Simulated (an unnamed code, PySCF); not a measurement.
C3H2 at 7 levels of theory: results, times and hardware

C3H2 (SMILES [C+]#C[CH2]) has 5 atoms, and is taken here with a charge of +1 and with spin multiplicity 2.

Neighbour distances: C–C 1.31 to 1.33 Å, C–H 1.11 Å. Single points, run with PySCF 2.14.0 (with in-house routines). Settings: def2-TZVP (105 functions); unrestricted; density fitting. Hardware for each run: 1 thread of an Arm Neoverse V2.

Method            Energy (hartree)  Wall time
BLYP-D3(BJ)       −114.97487        3.5 s
PBE-D3(BJ)        −114.84643        3.4 s
B3LYP-D3(BJ)      −115.00528        2.7 s
CAM-B3LYP-D3(BJ)  −114.92421        3.7 s
PBE0-D3(BJ)       −114.84721        2.7 s

On like hardware and at like settings, CAM-B3LYP-D3(BJ) took about 1.1 times as long as PBE-D3(BJ). No ratio to PBE-D3(BJ) is drawn for B3LYP-D3(BJ) or PBE0-D3(BJ), because of a very short run.

Another geometry was used too. Neighbour distances: C–C 1.32 Å, C–H 1.09 Å. Single point, run with the unnamed code. Settings: def2-TZVP (105 functions); unrestricted; CCSD(T) (3 frozen orbitals). Result: energy −114.72876 hartree, correlation energy −0.42003 hartree.

⟨S²⟩ of the unrestricted determinant reaches 1.04, against 0.75 for a pure spin state. The T1 diagnostic reaches 0.058, so coupled cluster is less dependable here than usual.

Another geometry was used too. Neighbour distances: C–C 1.23 to 1.34 Å, C–H 1.09 Å. Single point, computed with the unnamed code. Settings: def2-SVP (52 functions); unrestricted; no search from other starts; r²SCAN-D4. Result: energy −114.79251 hartree.

The CCSD(T)/def2-TZVP run was launched with:
    dft run input.yaml --threads 2 --pin off --max-ram 4350MiB --events-out events.jsonl --progress --plain --runs-dir runs

Each time is the wall time of a single run on a shared host, where other jobs can slow it. Results belong to these settings; their convergence is not shown here.
